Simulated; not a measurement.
# CH6AsNO: results and run times by method

CH6AsNO (SMILES N[AsH]CO) has 10 atoms, and is taken here as neutral and with spin multiplicity 1. A run at the CCSD(T)/def2-TZVPP level (225 basis functions) needed 91 s, on 4 threads of an Intel Xeon Platinum 8259CL (Cascade Lake).

Neighbour distances include: As–N 1.85 Å, C–As 1.99 Å, C–O 1.41 Å, As–H 1.53 Å. Single points, run with an electronic-structure code. Hardware for each run: 4 threads of an Intel Xeon Platinum 8259CL (Cascade Lake).

| Method | Basis | Energy (hartree) | Correlation energy (hartree) | HOMO–LUMO gap (eV) | Dipole (D) | Wall time | Notes |
| --- | --- | --- | --- | --- | --- | --- | --- |
| BLYP-D4 | def2-TZVPP (225 functions) | −2407.63204 | – | 4.89 | – | 1.8 s |  |
| revPBE-D4 | def2-TZVPP (225 functions) | −2407.41539 | – | 4.99 | – | 1.8 s |  |
| B97M-V | def2-TZVPP (225 functions) | −2407.17761 | – | 5.54 | – | 6.0 s |  |
| r²SCAN-D4 | def2-TZVPP (225 functions) | −2407.52361 | – | 5.59 | 0.86 | 3.5 s | also forces |
| CAM-B3LYP-D4 | def2-TZVPP (225 functions) | −2407.68103 | – | 9.35 | – | 3.3 s |  |
| HSE06-D4 | def2-TZVPP (225 functions) | −2407.15794 | – | 6.34 | – | 3.2 s |  |
| PBE0-D4 | def2-TZVPP (225 functions) | −2407.16526 | – | 7.11 | – | 2.6 s |  |
| PBE-QIDH | def2-TZVPP (225 functions) | −2406.81435 | – | – | – | 4.9 s | 12 frozen orbitals |
| MP2 | def2-QZVPP (440 functions) | −2406.21355 | −1.23411 | – | – | 20 s | 12 frozen orbitals |
| RPA@PBE | def2-TZVPP (225 functions) | −2406.29522 | −1.42656 | – | – | 4.1 s | 12 frozen orbitals |
| CCSD(T) | def2-TZVPP (225 functions) | −2405.89206 | −0.96649 | – | – | 91 s | 12 frozen orbitals |

At the same numerical settings on the same kind of machine, PBE-QIDH/def2-TZVPP took about 2.7 times as long as BLYP-D4/def2-TZVPP, RPA@PBE/def2-TZVPP about 2.3 times and CCSD(T)/def2-TZVPP about 50 times. No ratio to BLYP-D4/def2-TZVPP is drawn for r²SCAN-D4/def2-TZVPP or MP2/def2-QZVPP, since the runs differ in settings.

The CCSD(T)/def2-TZVPP run was launched with `dft run in.yaml --threads 4 --pin off --events-out ev --progress --plain --max-ram 10444MiB`.

Each time is the wall time of a single run on a shared host, where other jobs can slow it. The times of the program are those of a development build of December 2026. Unless noted, its times include a search for a lower state from other starts. The results hold for the settings shown, and need not be converged.
